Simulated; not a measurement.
# Timings for Mg3CdTe4: PBE and r²SCAN

The system is a crystal of composition Mg3CdTe4. A run at the r²SCAN level (8 atoms, 6×6×2 k mesh) took 19 s, on 4 threads of an AMD EPYC 9R45 (Zen 5), building on an earlier run. Every run below took under a minute.

Cell: 8 atoms, space group P3m1, edges of 4.628, 4.628 and 15.072 Å, angles of 90°, 90° and 120°, 34.94 Å³ per atom. Single points, computed with an electronic-structure code. Settings: no spin polarisation. Hardware for each run: 4 threads of an AMD EPYC 9R45 (Zen 5).

| Method | Basis | k mesh | Gap (eV) | Pressure (GPa) | Largest force (eV/Å) | Wall time | Notes |
| --- | --- | --- | --- | --- | --- | --- | --- |
| PBE | PAW, 420 eV | 6×6×1 | 1.59 | 0.0 | 0.006 | 1.4 s | also forces and stress |
| r²SCAN | PAW, 500 eV | 6×6×2 | 2.13 | – | – | 19 s | started from an earlier run; also bands on a path |

No ratio is drawn from the two times, since the runs differ in settings.

The r²SCAN run was launched with `dft run input.yaml --threads 4 --pin off --max-ram 8192MiB --backend cpu --events-out ev --progress --plain --runs-dir out`.

Each time is the wall time of a single run on a shared host, where other jobs can slow it. The program was a development build of December 2026, and later builds may differ in speed. Gaps are read on the k mesh, which can miss the band edges. Results belong to these settings; their convergence is not shown here.
